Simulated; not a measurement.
# What PBE and r²SCAN cost for In2Al3Sb5

The system is a crystal of composition In2Al3Sb5. A run at the r²SCAN level (10 atoms, 12×12×12 k mesh) finished in 20 min, on 4 threads of an Arm Neoverse V1.

Cell: 10 atoms, space group R3m, edges of 18.647 Å, angles of 13.9°, 32.57 Å³ per atom. Single points with forces, stress, bands on a path, DOS, Bader charges and populations, computed with an electronic-structure code. Settings: a 12×12×12 k mesh; no spin polarisation. Each one ran with 4 threads of an Arm Neoverse V1.
- PBE (plane waves to 420 eV with PAW): 11 min; gap 0.25 eV, pressure 0.0 GPa, largest force 0.004 eV/Å
- PBEsol (plane waves to 420 eV with PAW; also fields on a grid): 12 min; gap 0.19 eV, pressure −1.8 GPa, largest force 0.091 eV/Å
- r²SCAN (plane waves to 500 eV with PAW; also fields on a grid): 20 min; gap 0.71 eV, pressure −1.3 GPa, largest force 0.061 eV/Å

No ratio to PBE is drawn for r²SCAN, since the runs differ in settings.

The r²SCAN run was launched with `dft run input.yaml --threads 4 --pin off --max-ram 8192MiB --backend cpu --events-out ev --progress --plain --runs-dir out`.

Each time is the wall time of a single run on a shared host, where other jobs can slow it. The program was a development build of December 2026, and later builds may differ in speed. Gaps are read on the k mesh, which can miss the band edges. Results belong to these settings; their convergence is not shown here.
